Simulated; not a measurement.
# Timings for Cd5O2: PBE and r²SCAN

The system is a crystal of composition Cd5O2. A run at the r²SCAN level (7 atoms, 12×12×4 k mesh) needed 34 s, on 1 thread of an Intel Xeon 6975P-C (Granite Rapids). Every run below took under a minute.

Cell: 7 atoms, space group P-3m1, edges of 3.357, 3.357 and 12.757 Å, angles of 90°, 90° and 120°, 17.79 Å³ per atom. Single points with forces and stress, run with an electronic-structure code. Settings: no spin polarisation. Each one ran with 1 thread of an Intel Xeon 6975P-C (Granite Rapids).

| Method | Basis | k mesh | Gap (eV) | Pressure (GPa) | Largest force (eV/Å) | Wall time |
| --- | --- | --- | --- | --- | --- | --- |
| PBE | PAW, 420 eV | 6×6×2 | none | 0.0 | 0.040 | 2.9 s |
| r²SCAN | PAW, 500 eV | 12×12×4 | none | −3.4 | 0.149 | 34 s |

No ratio is drawn from the two times, since the runs differ in settings.

The r²SCAN run was launched with `dft run input.yaml --threads 1 --pin off --max-ram 2560MiB --backend cpu --events-out ev --progress --plain --runs-dir out`.

Each time is the wall time of a single run on a shared host, where other jobs can slow it. The program was a development build of December 2026, and later builds may differ in speed. Results belong to these settings; their convergence is not shown here.
